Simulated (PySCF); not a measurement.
# C4H7O: results and run times by method

C4H7O (SMILES [CH-]=C(C)OC) has 12 atoms, and is taken here with a charge of −1 and with spin multiplicity 1. An NMR calculation at the PBE0/pcSseg-1 level (120 basis functions) finished in 6.9 s in PySCF, on 1 thread of an Arm Neoverse V1. Every run below took under a minute.

Neighbour distances: C–O 1.38 to 1.45 Å, C–C 1.34 to 1.50 Å, C–H 1.10 to 1.11 Å. NMR calculation, run with PySCF 2.14.0 (with in-house routines). Settings: pcSseg-1 (120 functions); density fitting. PBE0 took 6.9 s on 1 thread of an Arm Neoverse V1. Result: mean C shielding 92.3 ppm, mean H shielding 28.27 ppm, HOMO–LUMO gap 4.93 eV.

The geometry is the same as above. Single point, computed with PySCF 2.14.0 (with in-house routines). Settings: ma-def2-TZVP (217 functions); density fitting; continuum solvent, tetrahydrofuran. ωB97X-D3(BJ) took 11 s on 1 thread of an Arm Neoverse V1. Result: energy −232.05204 hartree, HOMO–LUMO gap 8.37 eV.

Times are wall-clock times, each measured once on a host shared with other jobs, which makes it rough. The results hold for the settings shown, and need not be converged.
